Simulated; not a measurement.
# C6H8N2 at 11 levels of theory: results, times and hardware

C6H8N2 (SMILES N#CCCCCC#N) has 16 atoms, and is taken here as neutral and with spin multiplicity 1. A run at the CCSD(T)/def2-TZVPP level (360 basis functions) took 12 s, on one NVIDIA H100 GPU and 2 threads of an AMD EPYC 7R13 (Zen 3).

Neighbour distances: C–N 1.15 Å, C–C 1.45 to 1.53 Å, C–H 1.09 Å. Single points, run with an electronic-structure code. Each one ran with one NVIDIA H100 GPU and 2 threads of an AMD EPYC 7R13 (Zen 3).

| Method | Basis | Energy (hartree) | Correlation energy (hartree) | HOMO–LUMO gap (eV) | Wall time | Notes |
| --- | --- | --- | --- | --- | --- | --- |
| LDA | def2-TZVPP (360 functions) | −339.99324 | – | 7.26 | 3.5 s |  |
| revPBE-D4 | def2-TZVPP (360 functions) | −343.00532 | – | 7.38 | 4.2 s |  |
| B97M-V | def2-TZVPP (360 functions) | −343.05450 | – | 7.86 | 3.3 s |  |
| r²SCAN-D4 | def2-TZVPP (360 functions) | −342.86051 | – | 7.96 | 4.0 s | also forces |
| HSE06-D4 | def2-TZVPP (360 functions) | −342.63772 | – | 8.87 | 4.4 s |  |
| LC-ωPBE | def2-TZVPP (360 functions) | −342.82347 | – | 14.71 | 4.6 s |  |
| PBE0-D4 | def2-TZVPP (360 functions) | −342.65783 | – | 9.65 | 3.6 s |  |
| PBE-QIDH | def2-TZVPP (360 functions) | −342.59836 | – | – | 4.1 s | 8 frozen orbitals |
| MP2 | def2-QZVPP (696 functions) | −342.34307 | −1.43939 | – | 6.0 s | 8 frozen orbitals |
| RPA@PBE | def2-TZVPP (360 functions) | −342.97099 | −2.15501 | – | 10 s | 8 frozen orbitals |
| CCSD(T) | def2-TZVPP (360 functions) | −342.34650 | −1.45705 | – | 12 s | 8 frozen orbitals |

No ratio to LDA/def2-TZVPP is drawn for the higher levels, because of different settings or a GPU on a shared host.

The CCSD(T)/def2-TZVPP run was launched with `dft run in.yaml --threads 2 --pin off --events-out ev --progress --plain --max-ram 32768MiB --backend cuda --devices 0, --max-vram 18GiB`.

Times are wall-clock times, each measured once on a host shared with other jobs, which makes it rough. Other jobs may have used the GPU too. The program was a development build of December 2026, and later builds may differ in speed. Unless noted, its times include a search for a lower state from other starts. Results belong to these settings; their convergence is not shown here.
